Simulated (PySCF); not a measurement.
# How long does PBE0 take for C5H8BNO3Si?

C5H8BNO3Si (SMILES [O-][n+]1cc(B(O)O)ccc1[SiH3]) has 19 atoms, and is taken here as neutral and with spin multiplicity 1. A run at the PBE0/def2-SVP level (198 basis functions) took 16 s in PySCF, on 1 thread of an Arm Neoverse V1. Every run below took under a minute.

Neighbour distances include: Si–C 1.89 Å, N–O 1.27 Å, C–N 1.34 to 1.35 Å, B–O 1.35 Å. NMR calculation, computed with PySCF 2.14.0 (with in-house routines). Settings: 6-31G* (174 functions); density fitting. B97-2 took 29 s on 1 thread of an Arm Neoverse V1. Result: mean C shielding 66.6 ppm, mean H shielding 27.08 ppm, HOMO–LUMO gap 4.65 eV.

The geometry is the same as above. Single point, computed with PySCF 2.14.0 (with in-house routines). Settings: def2-SVP (198 functions); density fitting. PBE0 took 16 s on 1 thread of an Arm Neoverse V1. Result: energy −789.02416 hartree, HOMO–LUMO gap 4.88 eV, dipole 6.73 D.

Each time is the wall time of a single run on a shared host, where other jobs can slow it. The results hold for the settings shown, and need not be converged.
